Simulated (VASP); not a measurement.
# VW7Se16: results and run times by method

The system is a supercell of composition VW7Se16. A run at the HSE06 level (24 atoms, 2×2×1 k mesh) needed 1.9 h in VASP, with 4 MPI ranks on an Intel Xeon Platinum 8259CL (Cascade Lake).

Cell: 24 atoms, edges of 6.580, 6.580 and 12.970 Å, angles of 90°, 90° and 120°, 20.26 Å³ per atom. Single points with forces, stress and populations, run with VASP 6.6.1. Settings: plane waves to 350 eV with PAW (Se, V_sv, W_sv); spin-polarised; symmetry off; total moment held. Each one ran with 4 MPI ranks on an Intel Xeon Platinum 8259CL (Cascade Lake).
- PBEsol (3×3×1 mesh): 3.5 min; pressure −0.4 GPa, largest force 0.172 eV/Å, net moment 1.00 μB
- HSE06 (2×2×1 mesh; PRECFOCK = Fast): 1.9 h; pressure −0.6 GPa, largest force 0.406 eV/Å, net moment 1.00 μB

No ratio is drawn from the two times, since the runs differ in settings. The time of HSE06 includes a first step with PBE, which took 2.6 min.

Each step of the HSE06 run was launched with `mpirun -np 4 vasp_std > vasp.out`.

Each time is the wall time of a single run on a host shared with other jobs, which makes it rough. Results belong to these settings; their convergence is not shown here.
